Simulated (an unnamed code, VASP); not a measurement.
# What r²SCAN cost for W2Se3S

The system is a crystal of composition W2Se3S. A relaxation of cell and atoms at the r²SCAN+rVV10 level (6 atoms, 6×6×4 k mesh) finished in 73 min in VASP, with 1 MPI rank on an Intel Xeon.

Starting cell: 6 atoms, space group P-3m1, edges of 4.318, 4.318 and 6.872 Å, angles of 90°, 90° and 120°, 18.49 Å³ per atom. Relaxation of cell and atoms, run with VASP 6.6.1. Settings: plane waves to 550 eV with PAW (S, Se, W_sv); a 6×6×4 k mesh; no spin polarisation. r²SCAN+rVV10 took 73 min with 1 MPI rank on an Intel Xeon. Result: relaxed volume 19.20 Å³/atom, no gap.

The time of r²SCAN+rVV10 includes a first relaxation with PBE, which took 11 min.

Starting cell: 6 atoms, space group P-3m1, edges of 4.942, 4.942 and 8.280 Å, angles of 90°, 90° and 120°, 29.18 Å³ per atom. Relaxation of cell and atoms, computed with the unnamed code. Settings: plane waves to 420 eV with PAW; a 6×6×4 k mesh; no spin polarisation; PBEsol. Result: relaxed volume 18.48 Å³/atom, no gap.

Each step of the r²SCAN+rVV10 run was launched with `mpirun -np 1 vasp_std > vasp.out`.

Times are wall-clock times, each measured once on a host shared with other jobs, which makes it rough. Results belong to these settings; their convergence is not shown here.
